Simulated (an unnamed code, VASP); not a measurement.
# MgPtBr4 at 2 levels of theory: results, times and hardware

The system is a crystal of composition MgPtBr4. A relaxation of cell and atoms at the r²SCAN+rVV10 level (6 atoms, 6×6×4 k mesh) needed 3.2 min in the unnamed code, on 2 threads of an Arm Neoverse V2.

Starting cell: 6 atoms, space group C2/m, edges of 7.140, 7.140 and 6.367 Å, angles of 114.3°, 114.3° and 32.2°, 26.07 Å³ per atom. Relaxation of cell and atoms, run with the unnamed code. Further output: fields on a grid. Settings: plane waves to 500 eV with PAW; a 6×6×4 k mesh; no spin polarisation. r²SCAN+rVV10 took 3.2 min on 2 threads of an Arm Neoverse V2. Result: relaxed volume 25.53 Å³/atom, no gap.

The cell is the same as at the start above. Single point with forces and stress, computed with VASP 6.6.1. Settings: plane waves to 600 eV with PAW (Br, Mg, Pt); a 6×6×4 k mesh; no spin polarisation; PBEsol. Result: no gap, pressure 0.0 GPa, largest force 0.040 eV/Å.

The r²SCAN+rVV10 run was launched with `dft run input.yaml --threads 2 --pin off --max-ram 2211MiB --backend cpu --events-out ev --progress --plain --runs-dir out`.

Each time is the wall time of a single run on a host shared with other jobs, which makes it rough. The times of the unnamed code are those of a development build of December 2026. Results belong to these settings; their convergence is not shown here.
